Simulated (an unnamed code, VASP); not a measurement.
# Timings for Ta5C5: r²SCAN

The system is a slab of composition Ta5C5. A relaxation of the atoms at the r²SCAN level (10 atoms, 12×10×1 k mesh) took 1.8 min in the unnamed code, on 4 threads of an Intel Xeon 6975P-C (Granite Rapids).

Starting cell: 10 atoms, edges of 3.155, 4.462 and 20.311 Å, angles of 90°. Relaxation of the atoms, run with the unnamed code. Further output: fields on a grid. Settings: plane waves to 500 eV with PAW (an earlier set); a 12×10×1 k mesh; no spin polarisation. r²SCAN took 1.8 min on 4 threads of an Intel Xeon 6975P-C (Granite Rapids). Result: no gap.

Another structure of this composition, at the start: 10 atoms, edges of 3.140, 4.440 and 20.279 Å, angles of 90°. Relaxation of the atoms, computed with VASP 6.6.1. Settings: plane waves to 520 eV with PAW (C, Ta_pv); a 12×10×1 k mesh; no spin polarisation; PBE. Result: no gap.

The r²SCAN run was launched with `dft run input.yaml --threads 4 --pin off --max-ram 10240MiB --backend cpu --events-out ev --progress --plain --runs-dir out`.

Times are wall-clock times, each measured once on a shared host, where other jobs can slow it. The unnamed code was a development build of December 2026, and later builds may differ in speed. Results belong to these settings; their convergence is not shown here.
